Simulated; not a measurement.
The cost of calculations on InH2O

InH2O (SMILES [OH2+][In]) has 4 atoms, and is taken here with a charge of +1 and with spin multiplicity 3, which need not be its ground state. A run at the CCSD(T)/def2-TZVPP level (109 basis functions) finished in 42 s, on 1 thread of an Intel Xeon Platinum 8175M (Skylake).

Neighbour distances: In–O 2.44 Å, O–H 0.98 Å. Single points, run with an electronic-structure code. Settings: unrestricted. Hardware for each run: 1 thread of an Intel Xeon Platinum 8175M (Skylake).

Method     Basis                    Energy (hartree)  Wall time  Notes
r²SCAN-D4  def2-SVP (50 functions)  −266.16396        2.5 s      no search from other starts; core potential
HF         STO-3G (34 functions)    −5757.64679       3.3 s

No ratio is drawn from the two times, since the runs differ in settings.

Another geometry was used too. Neighbour distances: In–O 2.20 Å, O–H 0.97 Å. Single point, run with an electronic-structure code. Settings: def2-TZVPP (109 functions); unrestricted; core potential. CCSD(T) (5 frozen orbitals) took 42 s on 1 thread of an Intel Xeon Platinum 8175M (Skylake). Result: energy −265.46650 hartree, correlation energy −0.47729 hartree.

Another geometry was used too. Neighbour distances: In–O 2.46 Å, O–H 0.97 Å. Single point, computed with an electronic-structure code. Settings: def2-TZVPD (114 functions); unrestricted; core potential. PBE0 took 18 s on 1 thread of an Intel Xeon Platinum 8175M (Skylake). Result: energy −266.14960 hartree.

The CCSD(T)/def2-TZVPP run was launched with:
    dft run input.yaml --threads 1 --pin off --max-ram 2610MiB --events-out events.jsonl --progress --plain --runs-dir runs

Each time is the wall time of a single run on a host shared with other jobs, which makes it rough. The times of the program are those of a development build of December 2026. Unless noted, its times include a search for a lower state from other starts. The results hold for the settings shown, and need not be converged.
